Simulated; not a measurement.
# What PBEsol and HSE06 cost for LiGa48O72

The system is a supercell of composition LiGa48O72 with a charge of −1 per cell. A run at the HSE06 level (121 atoms, 1×1×1 shifted k mesh) took 54 s, on one NVIDIA GB200 GPU and 8 threads of an Arm Neoverse V2.

Cell: 121 atoms, edges of 12.277, 9.142 and 11.621 Å, angles of 90°, 103.7° and 90°, 10.47 Å³ per atom. Single point with forces, populations and analysis of states, run with an electronic-structure code. Settings: plane waves to 420 eV with PAW; a 1×1×1 shifted k mesh; no spin polarisation; symmetry off. HSE06 took 54 s on one NVIDIA GB200 GPU and 8 threads of an Arm Neoverse V2. Result: gap 0.96 eV, largest force 0.191 eV/Å.

At one k point in this cell, the results of HSE06 may be off.

Starting cell: 121 atoms, edges of 12.277, 9.142 and 11.621 Å, angles of 90°, 103.7° and 90°, 10.47 Å³ per atom. Its atoms' positions may differ from those above. Relaxation of the atoms, run with an electronic-structure code. Further output: populations. Settings: plane waves to 420 eV with PAW; a 1×1×1 shifted k mesh; no spin polarisation; symmetry off. PBEsol took 6.9 s on one NVIDIA GB200 GPU and 8 threads of an Arm Neoverse V2. Result: gap 0.81 eV.

The HSE06 run was launched with `dft run in.yaml --threads 8 --pin off --max-ram 118750MiB --runs-dir r --events-out ev --progress --plain --backend cuda --devices 0, --max-vram 170GiB`.

Each time is the wall time of a single run on a host shared with other jobs, which makes it rough. Other jobs may have used the GPU too. The program was a development build of December 2026, and later builds may differ in speed. Gaps lie between the cell's highest filled and lowest empty level on the k mesh. Results belong to these settings; their convergence is not shown here.
